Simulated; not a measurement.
CrH8O4F2: results and run times by method

CrH8O4F2 has 15 atoms, and is taken here with a charge of +1 and with spin multiplicity 4, which need not be its ground state. A run at the PBE0-D4/def2-TZVP level (279 basis functions) took 10 s, on 4 threads of an Intel Xeon 6975P-C (Granite Rapids).

Neighbour distances: Cr–F 1.94 Å, Cr–O 2.16 to 2.28 Å, O–H 0.97 to 0.99 Å. Single points, computed with an electronic-structure code. Settings: def2-TZVP (279 functions); unrestricted; no search from other starts. Hardware for each run: 4 threads of an Intel Xeon 6975P-C (Granite Rapids).

Method     Energy (hartree)  Wall time  Notes
PBE-D4     −1549.28859       3.4 s      started from an earlier run
r²SCAN-D4  −1549.77670       7.0 s      started from an earlier run
PBE0-D4    −1549.28323       10 s

No ratio to PBE-D4 is drawn for r²SCAN-D4 or PBE0-D4, because of different settings or a start from an earlier run.

The PBE0-D4 run was launched with:
    dft run in.yaml --threads 4 --pin off --events-out ev --progress --plain --max-ram 8704MiB

Each time is the wall time of a single run on a host shared with other jobs, which makes it rough. The times of the program are those of a development build of December 2026. The results hold for the settings shown, and need not be converged.
